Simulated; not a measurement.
# The cost of calculations on CH2Si2

CH2Si2 (SMILES [SiH]C#[SiH]) has 5 atoms, and is taken here as neutral and with spin multiplicity 1. A run at the r²SCAN-D4/def2-SVP level (60 basis functions) finished in 1.6 s, on 1 thread of an Arm Neoverse V1. Every run below took under ten seconds.

Neighbour distances: Si–C 1.71 to 1.82 Å, Si–H 1.46 to 1.49 Å. Single points, run with an electronic-structure code. Hardware for each run: 1 thread of an Arm Neoverse V1.

| Method | Basis | Energy (hartree) | Wall time | Notes |
| --- | --- | --- | --- | --- |
| r²SCAN-D4 | def2-SVP (60 functions) | −617.80983 | 1.6 s | no search from other starts |
| HF | STO-3G (25 functions) | −609.48582 | 0.12 s |  |

No cost ratio is given, since the runs differ in settings.

The r²SCAN-D4/def2-SVP run was launched with `dft run input.yaml --threads 1 --pin off --max-ram 2610MiB --events-out events.jsonl --progress --plain --runs-dir runs`.

Times are wall-clock times, each measured once on a shared host, where other jobs can slow it. The times of the program are those of a development build of December 2026. Unless noted, its times include a search for a lower state from other starts. The results hold for the settings shown, and need not be converged.
